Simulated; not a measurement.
# What BLYP and CCSD(T) cost for B2SnH5F

B2SnH5F (SMILES [BH2][SnH2][BH]F) has 9 atoms, and is taken here as neutral and with spin multiplicity 1. A run at the CCSD(T)/def2-TZVPP level (213 basis functions) took 2.3 min, on 2 threads of an Arm Neoverse V2.

Neighbour distances: B–Sn 2.24 to 2.28 Å, B–F 1.32 Å, Sn–H 1.71 Å, B–H 1.19 to 1.20 Å. Single points, computed with an electronic-structure code. Settings: core potential. Each one ran with 2 threads of an Arm Neoverse V2.

| Method | Basis | Energy (hartree) | Correlation energy (hartree) | HOMO–LUMO gap (eV) | Dipole (D) | Wall time | Notes |
| --- | --- | --- | --- | --- | --- | --- | --- |
| BLYP-D4 | def2-TZVPP (213 functions) | −366.79665 | – | 2.88 | – | 2.4 s |  |
| revPBE-D4 | def2-TZVPP (213 functions) | −366.89086 | – | 2.89 | – | 2.1 s |  |
| B97M-V | def2-TZVPP (213 functions) | −366.86900 | – | 3.31 | – | 12 s |  |
| r²SCAN-D4 | def2-TZVPP (213 functions) | −366.88245 | – | 3.36 | 0.72 | 5.5 s | also forces |
| HSE06-D4 | def2-TZVPP (213 functions) | −366.70724 | – | 4.09 | – | 3.0 s |  |
| PBE0-D4 | def2-TZVPP (213 functions) | −366.71764 | – | 4.86 | – | 2.7 s |  |
| r²SCAN0-D4 | def2-TZVPP (213 functions) | −366.84112 | – | 5.18 | – | 4.5 s |  |
| B2PLYP | def2-TZVPP (213 functions) | −366.56208 | – | – | – | 5.5 s | 7 frozen orbitals |
| MP2 | def2-QZVPP (403 functions) | −366.15061 | −1.02859 | – | – | 18 s | 7 frozen orbitals |
| RPA@PBE | def2-TZVPP (213 functions) | −366.30926 | −1.25252 | – | – | 6.0 s | 7 frozen orbitals |
| CCSD(T) | def2-TZVPP (213 functions) | −365.95023 | −0.83679 | – | – | 2.3 min | 7 frozen orbitals |

With matching settings and hardware, B2PLYP/def2-TZVPP took about 2.3 times as long as BLYP-D4/def2-TZVPP, RPA@PBE/def2-TZVPP about 2.6 times and CCSD(T)/def2-TZVPP about 59 times. No ratio to BLYP-D4/def2-TZVPP is drawn for r²SCAN-D4/def2-TZVPP or MP2/def2-QZVPP, since the runs differ in settings.

The CCSD(T)/def2-TZVPP run was launched with `dft run in.yaml --threads 2 --pin off --events-out ev --progress --plain --max-ram 4352MiB`.

Times are wall-clock times, each measured once on a shared host, where other jobs can slow it. The program was a development build of December 2026, and later builds may differ in speed. Unless noted, its times include a search for a lower state from other starts. The results hold for the settings shown, and need not be converged.
